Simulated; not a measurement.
Be4F6: results and run times by method

Be4F6 has 10 atoms, and is taken here with a charge of +1 and with spin multiplicity 2. A run at the CCSD(T)/def2-SVP level (120 basis functions) finished in 54 s, on 4 threads of an Intel Xeon 6975P-C (Granite Rapids), building on an earlier run. Every run below took under a minute.

Neighbour distances: Be–F 1.39 to 1.66 Å. Single points, run with an electronic-structure code. Settings: unrestricted; no search from other starts. Each one ran with 4 threads of an Intel Xeon 6975P-C (Granite Rapids).

Method        Basis                      Energy (hartree)  Correlation energy (hartree)  Wall time  Notes
PBE-D4        def2-TZVP (262 functions)  −657.88852        –                             3.1 s      started from an earlier run; also forces
r²SCAN-D4     def2-TZVP (262 functions)  −658.31513        –                             6.0 s      started from an earlier run
HF            STO-3G (50 functions)      −646.55574        –                             0.40 s
BHLYP-D4      def2-TZVP (262 functions)  −658.38535        –                             5.5 s      started from an earlier run
CAM-B3LYP-D4  def2-TZVP (262 functions)  −658.42141        –                             6.5 s      started from an earlier run
PBE0-D4       def2-TZVP (262 functions)  −657.90875        –                             5.5 s      started from an earlier run
MP2           def2-TZVP (262 functions)  −657.53170        −1.75745                      5.5 s      6 frozen orbitals; started from an earlier run
CCSD(T)       def2-SVP (120 functions)   −656.20770        −1.25528                      54 s       6 frozen orbitals; started from an earlier run

No ratio to PBE-D4/def2-TZVP is drawn for the higher levels, since the runs differ in settings.

The CCSD(T)/def2-SVP run was launched with:
    dft run in.yaml --threads 4 --pin off --events-out ev --progress --plain --max-ram 4787MiB

Times are wall-clock times, each measured once on a shared host, where other jobs can slow it. The times of the program are those of a development build of December 2026. The results hold for the settings shown, and need not be converged.
